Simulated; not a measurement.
# How long does CCSD(T) take for C2H7MgN?

C2H7MgN (SMILES C[CH2][Mg][NH2]) has 11 atoms, and is taken here as neutral and with spin multiplicity 1. A run at the CCSD(T)/def2-TZVPP level (223 basis functions) needed 1.7 min, on 4 threads of an Arm Neoverse V2. Every run below took under five minutes.

Neighbour distances include: Mg–N 1.89 Å, Mg–C 2.10 Å, C–C 1.53 Å, N–H 1.01 Å. Single points, run with an electronic-structure code. Each one ran with 4 threads of an Arm Neoverse V2.

| Method | Basis | Energy (hartree) | Correlation energy (hartree) | HOMO–LUMO gap (eV) | Dipole (D) | Wall time | Notes |
| --- | --- | --- | --- | --- | --- | --- | --- |
| BLYP-D4 | def2-TZVPP (223 functions) | −335.26601 | – | 3.38 | – | 1.4 s |  |
| revPBE-D4 | def2-TZVPP (223 functions) | −335.24610 | – | 3.49 | – | 1.4 s |  |
| B97M-V | def2-TZVPP (223 functions) | −335.26094 | – | 3.74 | – | 7.0 s |  |
| r²SCAN-D4 | def2-TZVPP (223 functions) | −335.20468 | – | 4.19 | 0.34 | 3.3 s | also forces |
| CAM-B3LYP-D4 | def2-TZVPP (223 functions) | −335.24872 | – | 7.65 | – | 2.2 s |  |
| HSE06-D4 | def2-TZVPP (223 functions) | −335.03227 | – | 4.74 | – | 2.1 s |  |
| PBE0-D4 | def2-TZVPP (223 functions) | −335.04632 | – | 5.49 | – | 1.9 s |  |
| PBE-QIDH | def2-TZVPP (223 functions) | −334.99069 | – | – | – | 3.7 s | 4 frozen orbitals |
| MP2 | def2-QZVPP (444 functions) | −334.80124 | −0.86420 | – | – | 15 s | 4 frozen orbitals |
| RPA@PBE | def2-TZVPP (223 functions) | −335.16411 | −1.27711 | – | – | 5.0 s | 4 frozen orbitals |
| CCSD(T) | def2-TZVPP (223 functions) | −334.77172 | −0.85041 | – | – | 1.7 min | 4 frozen orbitals |

At the same numerical settings on the same kind of machine, PBE-QIDH/def2-TZVPP took about 2.6 times as long as BLYP-D4/def2-TZVPP, RPA@PBE/def2-TZVPP about 3.5 times and CCSD(T)/def2-TZVPP about 74 times. No ratio to BLYP-D4/def2-TZVPP is drawn for r²SCAN-D4/def2-TZVPP or MP2/def2-QZVPP, since the runs differ in settings.

The CCSD(T)/def2-TZVPP run was launched with `dft run in.yaml --threads 4 --pin off --events-out ev --progress --plain --max-ram 10444MiB`.

Times are wall-clock times, each measured once on a host shared with other jobs, which makes it rough. The times of the program are those of a development build of December 2026. Unless noted, its times include a search for a lower state from other starts. Results belong to these settings; their convergence is not shown here.
